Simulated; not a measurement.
# What r²SCAN and CCSD(T) cost for C4H2Mg

C4H2Mg (SMILES C#CC#[C][MgH]) has 7 atoms, and is taken here as neutral and with spin multiplicity 1. A run at the CCSD(T)/def2-SVP level (84 basis functions) finished in 4.8 s, on 1 thread of an Intel Xeon 6975P-C (Granite Rapids). Every run below took under a minute.

Neighbour distances: Mg–C 2.04 Å, C–C 1.22 to 1.37 Å, Mg–H 1.69 Å, C–H 1.07 Å. Single points, computed with an electronic-structure code. Each one ran with 1 thread of an Intel Xeon 6975P-C (Granite Rapids).

| Method | Basis | Energy (hartree) | Correlation energy (hartree) | HOMO–LUMO gap (eV) | Dipole (D) | Wall time | Notes |
| --- | --- | --- | --- | --- | --- | --- | --- |
| PBE0 | def2-TZVPD (201 functions) | −353.32114 | – | 5.85 | 0.41 | 16 s | also forces |
| MP2 | def2-TZVPP (184 functions) | −352.96895 | −0.79758 | – | – | 6.0 s | 5 frozen orbitals |
| CCSD(T) | def2-SVP (84 functions) | −352.51093 | −0.58310 | – | – | 4.8 s | 5 frozen orbitals |

No ratio to PBE0/def2-TZVPD is drawn for MP2/def2-TZVPP or CCSD(T)/def2-SVP, since the runs differ in settings.

Another geometry was used too. Neighbour distances: Mg–C 2.05 Å, C–C 1.21 to 1.37 Å, Mg–H 1.61 Å, C–H 1.05 Å. Single point, run with an electronic-structure code. Settings: def2-SVP (84 functions); no search from other starts. r²SCAN-D4 took 2.1 s on 1 thread of an Intel Xeon 6975P-C (Granite Rapids). Result: energy −353.25740 hartree.

The CCSD(T)/def2-SVP run was launched with `dft run input.yaml --threads 1 --pin off --max-ram 2610MiB --events-out events.jsonl --progress --plain --runs-dir runs`.

Times are wall-clock times, each measured once on a shared host, where other jobs can slow it. The program was a development build of December 2026, and later builds may differ in speed. Unless noted, its times include a search for a lower state from other starts. The results hold for the settings shown, and need not be converged.
